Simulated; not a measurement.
# How long does r²SCAN take for C2H10BGaSi?

C2H10BGaSi (SMILES B[CH]([SiH3])[GaH][CH3]) has 15 atoms, and is taken here as neutral and with spin multiplicity 1. A run at the r²SCAN-D4/def2-SVP level (142 basis functions) needed 5.4 s, on 2 threads of an Intel Xeon at 2.5 GHz (Skylake/Cascade Lake). Every run below took under ten seconds.

Neighbour distances include: Ga–C 2.04 to 2.07 Å, Si–C 1.90 Å, B–C 1.53 Å, Ga–H 1.60 Å. Single points, computed with an electronic-structure code. Each run used 2 threads of an Intel Xeon at 2.5 GHz (Skylake/Cascade Lake).

| Method | Basis | Energy (hartree) | HOMO–LUMO gap (eV) | Wall time | Notes |
| --- | --- | --- | --- | --- | --- |
| r²SCAN-D4 | def2-SVP (142 functions) | −2320.87664 | 4.28 | 5.4 s | no search from other starts |
| HF | STO-3G (52 functions) | −2291.47230 | – | 3.3 s |  |

No ratio is drawn from the two times, since the runs differ in settings.

The r²SCAN-D4/def2-SVP run was launched with `dft run input.yaml --threads 2 --pin off --max-ram 5220MiB --events-out events.jsonl --progress --plain --runs-dir runs`.

Times are wall-clock times, each measured once on a shared host, where other jobs can slow it. The times of the program are those of a development build of December 2026. Unless noted, its times include a search for a lower state from other starts. The results hold for the settings shown, and need not be converged.
